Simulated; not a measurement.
What r²SCAN and CCSD(T) cost for C7H5NS

C7H5NS (SMILES C#Cc1nc(C=C)cs1) has 14 atoms, and is taken here as neutral and with spin multiplicity 1. A run at the CCSD(T)/def2-SVP level (155 basis functions) finished in 2.3 min, on 2 threads of an Intel Xeon at 2.5 GHz (Skylake/Cascade Lake). Every run below took under five minutes.

Neighbour distances: C–S 1.71 to 1.75 Å, C–N 1.30 to 1.37 Å, C–C 1.21 to 1.46 Å, C–H 1.07 to 1.09 Å. Single points, computed with an electronic-structure code. Hardware for each run: 2 threads of an Intel Xeon at 2.5 GHz (Skylake/Cascade Lake).

Method   Basis                       Energy (hartree)  Correlation energy (hartree)  Wall time  Notes
MP2      def2-TZVPP (360 functions)  −721.45078        −1.45719                      63 s       13 frozen orbitals
CCSD(T)  def2-SVP (155 functions)    −720.78657        −1.29427                      2.3 min    13 frozen orbitals

No ratio is drawn from the two times, since the runs differ in settings.

Another geometry was used too. Neighbour distances: C–S 1.71 to 1.77 Å, C–N 1.28 to 1.36 Å, C–C 1.20 to 1.45 Å, C–H 1.05 to 1.08 Å. Single point, run with an electronic-structure code. Settings: def2-SVP (155 functions); no search from other starts. r²SCAN-D4 took 6.9 s on 2 threads of an Intel Xeon at 2.5 GHz (Skylake/Cascade Lake). Result: energy −722.02244 hartree, HOMO–LUMO gap 3.48 eV.

The CCSD(T)/def2-SVP run was launched with:
    dft run input.yaml --threads 2 --pin off --max-ram 5220MiB --events-out events.jsonl --progress --plain --runs-dir runs

Each time is the wall time of a single run on a host shared with other jobs, which makes it rough. The program was a development build of December 2026, and later builds may differ in speed. Unless noted, its times include a search for a lower state from other starts. Results belong to these settings; their convergence is not shown here.
